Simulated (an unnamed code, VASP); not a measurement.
# How long does G₀W₀@PBE take for SiS2?

The system is a crystal of composition SiS2. A run at the G₀W₀@PBE level (3 atoms, 6×6×4 k mesh) needed 28 s in the unnamed code, on 2 threads of an Arm Neoverse V2.

Cell: 3 atoms, space group P-3m1, edges of 3.281, 3.281 and 5.893 Å, angles of 90°, 90° and 120°, 18.31 Å³ per atom. Single points, run with the unnamed code. Settings: no spin polarisation.

| Method | Basis | k mesh | Gap (eV) | Pressure (GPa) | Largest force (eV/Å) | Correlation energy (eV/atom) | Wall time | Hardware | Notes |
| --- | --- | --- | --- | --- | --- | --- | --- | --- | --- |
| PBE | PAW, 420 eV | 6×6×4 | 1.39 | 2.6 | 0.124 | – | 1.1 s | 4 threads, Arm Neoverse N1 | also forces, stress and fields on a grid |
| r²SCAN | PAW, 500 eV | 6×6×4 | 1.75 | 0.8 | 0.078 | – | 0.85 s | 4 threads, Arm Neoverse V2 | also forces and stress |
| HF | PAW, 420 eV | 6×6×4 | 8.36 | 1.4 | 0.858 | – | 54 s | 2 threads, Arm Neoverse V1 | also forces, stress, bands on a path and fields on a grid |
| HSE06 | PAW, 420 eV | 6×6×4 | 2.25 | −0.6 | 0.294 | – | 22 s | 4 threads, Arm Neoverse V2 | also forces, stress, bands on a path and fields on a grid |
| PBE0 | PAW, 420 eV | 6×6×4 | 2.95 | −0.7 | 0.309 | – | 46 s | 2 threads, Arm Neoverse V1 | also forces, stress, bands on a path and fields on a grid |
| RPA@PBE | norm-conserving potentials, 770 eV | 6×6×2 | – | – | – | −8.937 | 2.4 min | 1 × NVIDIA H100 + 2 threads, AMD EPYC 7R13 (Zen 3) | response to 187 eV, extrapolated; also fields on a grid |
| G₀W₀@HSE06 | PAW, 420 eV | 6×6×2 | 2.80 | – | – | – | 96 s | 2 threads, Arm Neoverse V2 | 206 empty bands; screening to 140 eV; contour deformation |
| G₀W₀@LDA | PAW, 420 eV | 6×6×2 | 2.34 | – | – | – | 38 s | 2 threads, Arm Neoverse V2 | 206 empty bands; screening to 140 eV; contour deformation |
| G₀W₀@PBE | PAW, 420 eV | 6×6×4 | 2.31 | – | – | – | 28 s | 2 threads, Arm Neoverse V2 | 89 empty bands; screening to 80 eV; contour deformation |

On like hardware and at like settings, PBE0 took about 0.84 times as long as HF. A ratio under one can come from fewer iterations or a quieter host. No ratio to HF is drawn for the other higher levels, since the runs differ in hardware or settings. The gap is 0.86 eV wider with HSE06 than with PBE. The 2.80 eV of G₀W₀@HSE06 is a quasiparticle gap; its starting point has 2.24 eV.

The cell is the same as above. Single points, run with VASP 6.6.1. Settings: no spin polarisation.

| Method | Basis | k mesh | Gap (eV) | Pressure (GPa) | Largest force (eV/Å) | Hardware | Notes |
| --- | --- | --- | --- | --- | --- | --- | --- |
| PBE | PAW (S, Si), 500 eV | 6×6×2 | 1.40 | 2.3 | 0.109 | 1 MPI rank, Intel Xeon Platinum 8259CL (Cascade Lake) | also forces, stress and fields on a grid |
| r²SCAN | PAW (S, Si), 550 eV | 6×6×2 | 1.75 | 0.6 | 0.092 | 1 MPI rank, Intel Xeon Platinum 8259CL (Cascade Lake) | also forces, stress and fields on a grid |
| HF | PAW (S, Si), 400 eV | 6×6×4 | 8.35 | 0.3 | 0.969 | 1 MPI rank, Intel Xeon Platinum 8375C (Ice Lake) | also forces and stress |
| HSE06 | PAW (S, Si), 400 eV | 6×6×2 | 2.24 | −1.1 | 0.332 | 1 MPI rank, Intel Xeon Platinum 8259CL (Cascade Lake) | also forces and stress |
| G₀W₀@LDA | PAW (S_GW, Si_GW), 500 eV | 6×6×2 | 2.34 | – | – | 1 MPI rank, Intel Xeon Platinum 8375C (Ice Lake) | 214 bands; screening to 140 eV; PRECFOCK = Fast |

The 2.34 eV of G₀W₀@LDA is a quasiparticle gap; its starting point has 1.26 eV.

Starting cell: 3 atoms, space group P-3m1, edges of 3.268, 3.268 and 5.749 Å, angles of 90°, 90° and 120°, 17.72 Å³ per atom. Relaxations of cell and atoms, run with the unnamed code. Settings: a 12×12×4 k mesh; no spin polarisation. Each run used 2 threads of an Arm Neoverse V1.

| Method | Basis | Relaxed volume (Å³/atom) | Gap (eV) | Wall time | Notes |
| --- | --- | --- | --- | --- | --- |
| PBE-D4 | PAW, 420 eV | 17.82 | 1.36 | 6.1 s | also fields on a grid |
| r²SCAN+rVV10 | PAW, 500 eV | 18.31 | 1.73 | 32 s |  |

No ratio is drawn from the two times, since the runs differ in settings.

The G₀W₀@PBE run was launched with `dft run input.yaml --threads 2 --pin off --max-ram 3686MiB --backend cpu --events-out ev --progress --plain --runs-dir out`.

Each time is the wall time of a single run on a shared host, where other jobs can slow it. Other jobs may have used the GPU too. The times of the unnamed code are those of a development build of December 2026. Gaps are read on the k mesh, which can miss the band edges. Results belong to these settings; their convergence is not shown here.
